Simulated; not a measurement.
# Na6Pt at 6 levels of theory: results, times and hardware

Na6Pt has 7 atoms, and is taken here with a charge of −1 and with spin multiplicity 2. A run at the RPA@PBE/def2-TZVPD level (253 basis functions) finished in 44 s, on 4 threads of an Intel Xeon Platinum 8259CL (Cascade Lake), building on an earlier run.

Neighbour distances: Na–Pt 2.74 to 2.80 Å, Na–Na 3.49 to 3.70 Å. Single points, run with an electronic-structure code. Settings: def2-TZVPD (253 functions); unrestricted; no search from other starts; core potential; started from an earlier run. Hardware for each run: 4 threads of an Intel Xeon Platinum 8259CL (Cascade Lake).

| Method | Energy (hartree) | Correlation energy (hartree) | Wall time | Notes |
| --- | --- | --- | --- | --- |
| PBE-D4 | −1092.63645 | – | 51 s |  |
| r²SCAN-D4 | −1093.13411 | – | 91 s |  |
| CAM-B3LYP-D4 | −1093.12730 | – | 1.8 min |  |
| PBE0-D4 | −1092.64568 | – | 1.7 min |  |
| MP2 | −1091.19737 | −1.56738 | 56 s | 6 frozen orbitals |
| RPA@PBE | −1091.83239 | −2.28120 | 44 s | 6 frozen orbitals |

No ratio to PBE-D4 is drawn for the higher levels, because of a start from an earlier run. The highest filled level lies above zero in at least one run, where the extra charge is then held only by the finite basis. ⟨S²⟩ of the unrestricted determinant reaches 2.35, against 0.75 for a pure spin state.

The RPA@PBE run was launched with `dft run in.yaml --threads 4 --pin off --events-out ev --progress --plain --max-ram 8704MiB`.

Times are wall-clock times, each measured once on a shared host, where other jobs can slow it. The times of the program are those of a development build of December 2026. Results belong to these settings; their convergence is not shown here.
